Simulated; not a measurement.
Timings for C8H18O: B3LYP, PBE-QIDH and more

C8H18O has 27 atoms, and is taken here with a charge of +1 and with spin multiplicity 2. A run at the PBE-QIDH/6-31G* level (162 basis functions) finished in 9.5 s, on 5 threads of an AMD EPYC 7R13 (Zen 3).

Neighbour distances: C–O 1.43 Å, C–C 1.52 to 1.53 Å, C–H 1.09 Å. Single points, run with an electronic-structure code. Each one ran with 5 threads of an AMD EPYC 7R13 (Zen 3).

Method            Basis                   Energy (hartree)  Wall time  Notes
B3LYP-D3(BJ)-ATM  STO-3G (63 functions)   −385.92033        1.2 s      unrestricted
HSE06-D3(BJ)-ATM  6-31G* (162 functions)  −390.27156        23 s       restricted open-shell; scalar-relativistic; also forces
PBE-QIDH          6-31G* (162 functions)  −389.91644        9.5 s      9 frozen orbitals; unrestricted

No ratio to B3LYP-D3(BJ)-ATM/STO-3G is drawn for PBE-QIDH/6-31G*, since the runs differ in settings.

The PBE-QIDH/6-31G* run was launched with:
    dft run in.yaml --threads 5 --pin off --events-out ev --progress --plain --max-ram 66560MiB --backend cpu

Each time is the wall time of a single run on a shared host, where other jobs can slow it. The program was a development build of December 2026, and later builds may differ in speed. Unless noted, its times include a search for a lower state from other starts. Results belong to these settings; their convergence is not shown here.
